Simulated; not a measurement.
# The cost of calculations on MoHOCl2F3

MoHOCl2F3 has 8 atoms, and is taken here with a charge of −1 and with spin multiplicity 2. A run at the PBE0-DH/def2-mTZVP level (161 basis functions) needed 29 s, on 4 threads of an Intel Xeon Platinum 8488C (Sapphire Rapids). Every run below took under a minute.

Neighbour distances: Mo–Cl 2.28 to 2.32 Å, Mo–F 1.83 Å, Mo–O 1.81 Å, O–H 0.97 Å. Single point, computed with an electronic-structure code. Settings: def2-SVPD (188 functions); unrestricted; no search from other starts; core potential. PBE0 took 20 s on 2 threads of an Arm Neoverse V2. Result: energy −1363.05781 hartree.

Another geometry was used too. Neighbour distances: Mo–Cl 2.26 to 2.32 Å, Mo–F 1.83 Å, Mo–O 1.82 Å, O–H 0.96 Å. Single point with forces, computed with an electronic-structure code. Settings: def2-mTZVP (161 functions); unrestricted; core potential. PBE0-DH (14 frozen orbitals) took 29 s on 4 threads of an Intel Xeon Platinum 8488C (Sapphire Rapids). Result: energy −1363.60341 hartree.

The PBE0-DH/def2-mTZVP run was launched with `dft run in.yaml --threads 4 --pin off --events-out ev --progress --plain --max-ram 11315MiB`.

Times are wall-clock times, each measured once on a host shared with other jobs, which makes it rough. The program was a development build of December 2026, and later builds may differ in speed. Unless noted, its times include a search for a lower state from other starts. The results hold for the settings shown, and need not be converged.
